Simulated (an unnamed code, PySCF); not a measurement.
# The cost of calculations on C4H2N

C4H2N (SMILES C#C[CH]C#N) has 7 atoms, and is taken here as neutral and with spin multiplicity 2. A run at the CCSD(T)/def2-QZVPP level (345 basis functions) finished in 35 s in the unnamed code, on one NVIDIA H100 GPU and 2 threads of an AMD EPYC 7R13 (Zen 3).

Neighbour distances: C–N 1.16 Å, C–C 1.21 to 1.40 Å, C–H 1.06 to 1.08 Å. Single points, run with the unnamed code. Settings: unrestricted.

| Method | Basis | Energy (hartree) | Correlation energy (hartree) | Dipole (D) | Wall time | Hardware | Notes |
| --- | --- | --- | --- | --- | --- | --- | --- |
| LDA | def2-TZVPP (183 functions) | −206.45942 | – | – | 0.90 s | 4 threads, Arm Neoverse V1 |  |
| BLYP-D4 | def2-TZVPP (183 functions) | −208.28433 | – | – | 1.8 s | 4 threads, Arm Neoverse V1 |  |
| B97M-V | def2-TZVPP (183 functions) | −208.32587 | – | – | 7.0 s | 4 threads, Arm Neoverse V1 |  |
| r²SCAN-D4 | def2-TZVPP (183 functions) | −208.20795 | – | 3.90 | 4.0 s | 4 threads, Arm Neoverse V1 | also forces |
| HF | def2-SVP (80 functions) | −206.82765 | – | – | 2.9 s | 1 thread, Arm Neoverse V1 |  |
| HSE06-D4 | def2-TZVPP (183 functions) | −208.06339 | – | – | 2.5 s | 4 threads, Arm Neoverse V1 |  |
| PBE0-D4 | def2-TZVPP (183 functions) | −208.07475 | – | – | 2.3 s | 4 threads, Arm Neoverse V1 |  |
| r²SCAN0-D4 | def2-TZVPP (183 functions) | −208.17575 | – | – | 4.2 s | 4 threads, Arm Neoverse V1 |  |
| B2PLYP | def2-TZVPP (183 functions) | −208.15585 | – | – | 3.5 s | 4 threads, Arm Neoverse V1 | 5 frozen orbitals |
| MP2 | def2-QZVPP (345 functions) | −207.85142 | −0.77812 | – | 12 s | 4 threads, Arm Neoverse V1 | 5 frozen orbitals |
| RPA@PBE | def2-TZVPP (183 functions) | −208.21455 | −1.20907 | – | 3.7 s | 4 threads, Arm Neoverse V1 | 5 frozen orbitals |
| CCSD(T) | def2-TZVPP (183 functions) | −207.87735 | −0.81211 | – | 1.7 min | 4 threads, Arm Neoverse V1 | 5 frozen orbitals |
| CCSD(T) | def2-QZVPP (345 functions) | −207.93023 | −0.85693 | – | 35 s | 1 × NVIDIA H100 + 2 threads, AMD EPYC 7R13 (Zen 3) | 5 frozen orbitals |

No ratio to LDA/def2-TZVPP is drawn for the higher levels, because of different hardware or settings or searches for a lower state. ⟨S²⟩ of the unrestricted determinant reaches 1.11, against 0.75 for a pure spin state. MP2/def2-QZVPP gives 91 % of the correlation energy of CCSD(T)/def2-QZVPP.

Neighbour distances at the start: C–N 1.18 Å, C–C 1.24 to 1.41 Å, C–H 1.08 to 1.11 Å. Geometry optimisations, run with the unnamed code. Settings: unrestricted.

| Method | Basis | Energy (hartree) | Dipole (D) | Wall time | Hardware | Notes |
| --- | --- | --- | --- | --- | --- | --- |
| PBE-D4 | def2-SVP (80 functions) | −207.84122 | 3.65 | 8.6 s | 2 threads, Arm Neoverse V2 |  |
| r²SCAN-D4 | def2-TZVPP (183 functions) | −208.20803 | 3.90 | 29 s | 4 threads, Arm Neoverse V1 |  |
| B3LYP-D4 | def2-TZVPP (183 functions) | −208.34043 | 3.90 | 24 s | 4 threads, Arm Neoverse V1 |  |
| B2PLYP | def2-TZVPP (183 functions) | −208.15599 | – | 5.1 min | 4 threads, AMD EPYC (Zen 3) | 5 frozen orbitals |

No ratio to PBE-D4/def2-SVP is drawn for r²SCAN-D4/def2-TZVPP, B3LYP-D4/def2-TZVPP or B2PLYP/def2-TZVPP, since the runs differ in hardware and settings.

Another geometry was used too. Neighbour distances: C–N 1.16 Å, C–C 1.21 to 1.38 Å, C–H 1.05 to 1.08 Å. Single points, run with PySCF 2.14.0. Settings: def2-SVP (80 functions); unrestricted. Each one ran with 1 thread of an Arm Neoverse V2.

| Method | Energy (hartree) | Correlation energy (hartree) | Dipole (D) | Notes |
| --- | --- | --- | --- | --- |
| PBE | −207.83189 | – | 3.56 |  |
| r²SCAN | −207.96481 | – | 3.70 |  |
| PBE0 | −207.83759 | – | 3.69 |  |
| B2PLYP | −207.87484 | – | – | 5 frozen orbitals |
| CCSD(T) | −207.50130 | −0.67476 | – | 5 frozen orbitals |

⟨S²⟩ of the unrestricted determinant reaches 1.10, against 0.75 for a pure spin state.

The CCSD(T)/def2-QZVPP run was launched with `dft run in.yaml --threads 2 --pin off --events-out ev --progress --plain --max-ram 22528MiB --backend cuda --devices 0, --max-vram 18GiB`.

Each time is the wall time of a single run on a host shared with other jobs, which makes it rough. Other jobs may have used the GPU too. The times of the unnamed code are those of a development build of December 2026. Unless noted, its times include a search for a lower state from other starts. The results hold for the settings shown, and need not be converged.
